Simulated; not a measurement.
How long does CCSD(T) take for B2H2S2O?

B2H2S2O has 7 atoms, and is taken here as neutral and with spin multiplicity 3, which need not be its ground state. A run at the CCSD(T)/cc-pVDZ level (88 basis functions) finished in 1.7 min, on 1 thread of an Arm Neoverse V2.

Neighbour distances include: B–S 1.78 to 1.84 Å, B–O 1.39 Å, B–B 1.96 Å, S–H 1.35 Å. Single points, computed with an electronic-structure code. Settings: cc-pVDZ (88 functions); unrestricted. Each run used 1 thread of an Arm Neoverse V2.

Method   Energy (hartree)  Correlation energy (hartree)  Wall time  Notes
PBE      −921.99942        –                             31 s
SVWN5    −918.67407        –                             14 s
r²SCAN   −922.37590        –                             52 s
HF       −920.43475        –                             15 s
B3LYP    −922.52354        –                             26 s
PBE0     −922.06610        –                             32 s
ωB97M-V  −922.39729        –                             4.4 min
MP2      −921.02258        −0.58782                      14 s       13 frozen orbitals
CCSD(T)  −921.09167        −0.65691                      1.7 min    13 frozen orbitals

No ratio to PBE is drawn for the higher levels, because of different settings or searches for a lower state. MP2 gives 89 % of the correlation energy of CCSD(T).

The CCSD(T) run was launched with:
    dft run job.yaml --threads 1 --pin off --max-ram 2610MiB --events-out events.jsonl --progress --plain --runs-dir runs

Times are wall-clock times, each measured once on a shared host, where other jobs can slow it. The times of the program are those of a development build of December 2026. Unless noted, its times include a search for a lower state from other starts. The results hold for the settings shown, and need not be converged.
